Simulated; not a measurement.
# What MP2 and CCSD(T) cost for InH2S2F

InH2S2F has 6 atoms, and is taken here as neutral and with spin multiplicity 1. A run at the CCSD(T)/def2-SVP level (86 basis functions) took 6.3 s, on 2 threads of an Arm Neoverse V1.

Neighbour distances include: In–S 2.65 Å, In–F 2.45 Å, S–S 2.09 Å, S–H 1.36 Å. Single points, computed with an electronic-structure code. Settings: core potential. Each run used 2 threads of an Arm Neoverse V1.

| Method | Basis | Energy (hartree) | Correlation energy (hartree) | Wall time | Notes |
| --- | --- | --- | --- | --- | --- |
| MP2 | def2-TZVPP (193 functions) | −1085.90267 | −0.89893 | 6.0 s | 15 frozen orbitals |
| CCSD(T) | def2-SVP (86 functions) | −1085.17739 | −0.58631 | 6.3 s | 15 frozen orbitals |

No cost ratio is given, since the runs differ in settings.

The CCSD(T)/def2-SVP run was launched with `dft run input.yaml --threads 2 --pin off --max-ram 5220MiB --events-out events.jsonl --progress --plain --runs-dir runs`.

Times are wall-clock times, each measured once on a host shared with other jobs, which makes it rough. The times of the program are those of a development build of December 2026. Unless noted, its times include a search for a lower state from other starts. Results belong to these settings; their convergence is not shown here.
